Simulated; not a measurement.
# What PBE and r²SCAN cost for Cd4O3

The system is a crystal of composition Cd4O3. A run at the r²SCAN level (7 atoms, 8×8×8 k mesh) finished in 40 s, on 1 thread of an Arm Neoverse V2. Every run below took under a minute.

Cell: 7 atoms, space group P-43m, edges of 4.926 Å, angles of 90°, 17.07 Å³ per atom. Single points with forces and stress, run with an electronic-structure code. Settings: no spin polarisation. Hardware for each run: 1 thread of an Arm Neoverse V2.

| Method | Basis | k mesh | Gap (eV) | Pressure (GPa) | Largest force (eV/Å) | Wall time |
| --- | --- | --- | --- | --- | --- | --- |
| PBE | PAW, 420 eV | 4×4×4 | 0.43 | 0.0 | 0.012 | 4.5 s |
| r²SCAN | PAW, 500 eV | 8×8×8 | 0.69 | −3.6 | 0.109 | 40 s |

No cost ratio is given, since the runs differ in settings.

The r²SCAN run was launched with `dft run input.yaml --threads 1 --pin off --max-ram 2560MiB --backend cpu --events-out ev --progress --plain --runs-dir out`.

Each time is the wall time of a single run on a host shared with other jobs, which makes it rough. The program was a development build of December 2026, and later builds may differ in speed. Gaps are read on the k mesh, which can miss the band edges. The results hold for the settings shown, and need not be converged.
